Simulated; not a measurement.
# LiHfS2 at 5 levels of theory: results, times and hardware

The system is a crystal of composition LiHfS2. A run at the B3LYP level (4 atoms, 6×6×6 k mesh) took 2.9 min, on 4 threads of an Arm Neoverse V1.

Starting cell: 4 atoms, space group R3m, edges of 6.842 Å, angles of 30°, 17.72 Å³ per atom. Relaxations at fixed volume, run with an electronic-structure code. Settings: an 8×8×8 k mesh; no spin polarisation. Hardware for each run: 4 threads of an Arm Neoverse V1.

| Method | Basis | Gap (eV) | Wall time |
| --- | --- | --- | --- |
| RPBE | PAW, 420 eV | none | 15 s |
| revPBE-D3(BJ) | PAW, 420 eV | none | 13 s |
| r²SCAN+rVV10 | PAW, 500 eV | none | 39 s |

No ratio to RPBE is drawn for r²SCAN+rVV10, since the runs differ in settings.

The cell is the same as at the start above. Single points with forces, stress and populations, computed with an electronic-structure code. Settings: plane waves to 420 eV with PAW; a 6×6×6 k mesh; no spin polarisation. Each run used 4 threads of an Arm Neoverse V1.

| Method | Gap (eV) | Pressure (GPa) | Largest force (eV/Å) | Wall time | Notes |
| --- | --- | --- | --- | --- | --- |
| PBE | none | 0.8 | 0.058 | 2.4 s | also fields on a grid |
| B3LYP | none | 3.3 | 0.046 | 2.9 min | also DOS |

No ratio is drawn from the two times, since the runs differ in settings.

The B3LYP run was launched with `dft run input.yaml --threads 4 --pin off --max-ram 8192MiB --backend cpu --events-out ev --progress --plain --runs-dir out`.

Times are wall-clock times, each measured once on a host shared with other jobs, which makes it rough. The times of the program are those of a development build of December 2026. Results belong to these settings; their convergence is not shown here.
